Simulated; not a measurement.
# How long does r²SCAN take for ScHBr2?

The system is a crystal of composition ScHBr2. A run at the r²SCAN level (4 atoms, 10×10×10 k mesh) needed 40 s, on 1 thread of an Intel Xeon Platinum 8259CL (Cascade Lake). Every run below took under five minutes.

Starting cell: 4 atoms, space group Immm, edges of 7.516 Å, angles of 150.6°, 149.6° and 42.8°, 26.32 Å³ per atom. Relaxation of cell and atoms, computed with an electronic-structure code. Settings: plane waves to 420 eV with PAW; a 10×10×10 k mesh; no spin polarisation. PBE took 2.2 min on 1 thread of an Intel Xeon Platinum 8259CL (Cascade Lake). Result: relaxed volume 28.02 Å³/atom, gap 2.09 eV.

Another cell: 4 atoms, space group Immm, edges of 7.964 Å, angles of 152.4°, 151.4° and 40.2°, 28.02 Å³ per atom. Single point with forces and stress, computed with an electronic-structure code. Settings: plane waves to 500 eV with PAW; a 10×10×10 k mesh; no spin polarisation. r²SCAN took 40 s on 1 thread of an Intel Xeon Platinum 8259CL (Cascade Lake). Result: gap 2.53 eV, pressure −0.7 GPa, largest force 0.061 eV/Å.

The r²SCAN run was launched with `dft run input.yaml --threads 1 --pin off --max-ram 2560MiB --backend cpu --events-out ev --progress --plain --runs-dir out`.

Each time is the wall time of a single run on a shared host, where other jobs can slow it. The times of the program are those of a development build of December 2026. Gaps are read on the k mesh, which can miss the band edges. The results hold for the settings shown, and need not be converged.
